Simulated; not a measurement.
# How long does r²SCAN take for C4H6CrS4?

C4H6CrS4 has 15 atoms, and is taken here with a charge of +1 and with spin multiplicity 2. A run at the r²SCAN-D4/def2-SVP level (189 basis functions) finished in 11 s, on 8 threads of an Arm Neoverse V2. Every run below took under a minute.

Neighbour distances include: Cr–S 2.31 to 2.66 Å, Cr–C 2.01 to 2.06 Å, C–S 1.59 to 1.70 Å, C–C 1.47 Å. Single points, computed with an electronic-structure code. Settings: unrestricted. Each one ran with 8 threads of an Arm Neoverse V2.

| Method | Basis | Energy (hartree) | Wall time | Notes |
| --- | --- | --- | --- | --- |
| r²SCAN-D4 | def2-SVP (189 functions) | −2792.10040 | 11 s | no search from other starts |
| HF | STO-3G (80 functions) | −2758.07215 | 18 s |  |

No ratio is drawn from the two times, since the runs differ in settings. ⟨S²⟩ of the unrestricted determinant reaches 2.98, against 0.75 for a pure spin state.

The r²SCAN-D4/def2-SVP run was launched with `dft run input.yaml --threads 8 --pin off --max-ram 27840MiB --events-out events.jsonl --progress --plain --runs-dir runs`.

Each time is the wall time of a single run on a host shared with other jobs, which makes it rough. The program was a development build of December 2026, and later builds may differ in speed. Unless noted, its times include a search for a lower state from other starts. Results belong to these settings; their convergence is not shown here.
